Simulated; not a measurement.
Si2HO2ClF at 2 levels of theory: results, times and hardware

Si2HO2ClF (SMILES O=[Si](Cl)O[SiH]F) has 7 atoms, and is taken here as neutral and with spin multiplicity 2. A run at the r²SCAN-D4/def2-SVP level (101 basis functions) took 2.5 s, on 2 threads of an Intel Xeon Platinum 8488C (Sapphire Rapids). Every run below took under ten seconds.

Neighbour distances: Si–Cl 1.97 Å, Si–F 1.62 Å, Si–O 1.50 to 1.62 Å, Si–H 1.44 Å. Single points, computed with an electronic-structure code. Settings: unrestricted. Each run used 2 threads of an Intel Xeon Platinum 8488C (Sapphire Rapids).

Method     Basis                     Energy (hartree)  Wall time  Notes
r²SCAN-D4  def2-SVP (101 functions)  −1289.50097       2.5 s      no search from other starts
HF         STO-3G (43 functions)     −1272.09647       2.0 s

No ratio is drawn from the two times, since the runs differ in settings. ⟨S²⟩ of the unrestricted determinant reaches 0.96, against 0.75 for a pure spin state.

The r²SCAN-D4/def2-SVP run was launched with:
    dft run input.yaml --threads 2 --pin off --max-ram 4350MiB --events-out events.jsonl --progress --plain --runs-dir runs

Each time is the wall time of a single run on a host shared with other jobs, which makes it rough. The times of the program are those of a development build of December 2026. Unless noted, its times include a search for a lower state from other starts. Results belong to these settings; their convergence is not shown here.
